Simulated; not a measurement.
# The cost of calculations on CH3F2Si

CH3F2Si has 7 atoms, and is taken here with a charge of +1 and with spin multiplicity 1. A run at the CCSD(T)/def2-TZVPP level (177 basis functions) finished in 25 s, on 2 threads of an Intel Xeon 6975P-C (Granite Rapids). Every run below took under a minute.

Neighbour distances: Si–F 1.57 Å, C–F 1.22 Å, Si–H 1.47 to 1.72 Å. No bond of normal length joins CF and SiH3F, which come within 1.34 Å. Single points, run with an electronic-structure code. Settings: def2-TZVPP (177 functions). Each run used 2 threads of an Intel Xeon 6975P-C (Granite Rapids).
- PBE-D4: 1.6 s; energy −528.40485 hartree
- r²SCAN-D4: 2.4 s; energy −528.65796 hartree
- B3LYP-D4: 1.9 s; energy −528.81932 hartree
- PBE0-D4: 2.2 s; energy −528.42465 hartree, HOMO–LUMO gap 5.25 eV
- ωB97M-V: 6.0 s; energy −528.69980 hartree
- CCSD(T) (8 frozen orbitals): 25 s; energy −527.96019 hartree, correlation energy −0.80811 hartree

With matching settings and hardware, r²SCAN-D4 took about 1.5 times as long as PBE-D4, ωB97M-V about 3.7 times and CCSD(T) about 15 times.

The CCSD(T) run was launched with `dft run in.yaml --threads 2 --pin off --events-out ev --progress --plain --max-ram 4352MiB`.

Times are wall-clock times, each measured once on a host shared with other jobs, which makes it rough. The program was a development build of December 2026, and later builds may differ in speed. Unless noted, its times include a search for a lower state from other starts. Results belong to these settings; their convergence is not shown here.
